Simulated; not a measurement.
C3H6BrClSi at 3 levels of theory: results, times and hardware

C3H6BrClSi (SMILES ClC1CC[SiH]1Br) has 12 atoms, and is taken here as neutral and with spin multiplicity 1. A run at the CCSD(T)/def2-SVP level (140 basis functions) took 27 s, on 4 threads of an Arm Neoverse V1. Every run below took under a minute.

Neighbour distances include: Si–Br 2.24 Å, C–Cl 1.81 Å, Si–C 1.89 to 1.92 Å, C–C 1.56 Å. Single points, run with an electronic-structure code. Hardware for each run: 4 threads of an Arm Neoverse V1.

Method   Basis                       Energy (hartree)  Correlation energy (hartree)  Wall time  Notes
MP2      def2-TZVPP (309 functions)  −3439.13411       −1.09130                      9.6 s      22 frozen orbitals
CCSD(T)  def2-SVP (140 functions)    −3438.29362       −0.95833                      27 s       22 frozen orbitals

No cost ratio is given, since the runs differ in settings.

Another geometry was used too. Neighbour distances include: Si–Br 2.21 Å, C–Cl 1.79 Å, Si–C 1.90 to 1.92 Å, C–C 1.54 Å. Single point, run with an electronic-structure code. Settings: def2-SVP (140 functions); no search from other starts. r²SCAN-D4 took 1.9 s on 4 threads of an Arm Neoverse V1. Result: energy −3441.04109 hartree.

The CCSD(T)/def2-SVP run was launched with:
    dft run input.yaml --threads 4 --pin off --max-ram 7830MiB --events-out events.jsonl --progress --plain --runs-dir runs

Each time is the wall time of a single run on a shared host, where other jobs can slow it. The program was a development build of December 2026, and later builds may differ in speed. Unless noted, its times include a search for a lower state from other starts. Results belong to these settings; their convergence is not shown here.
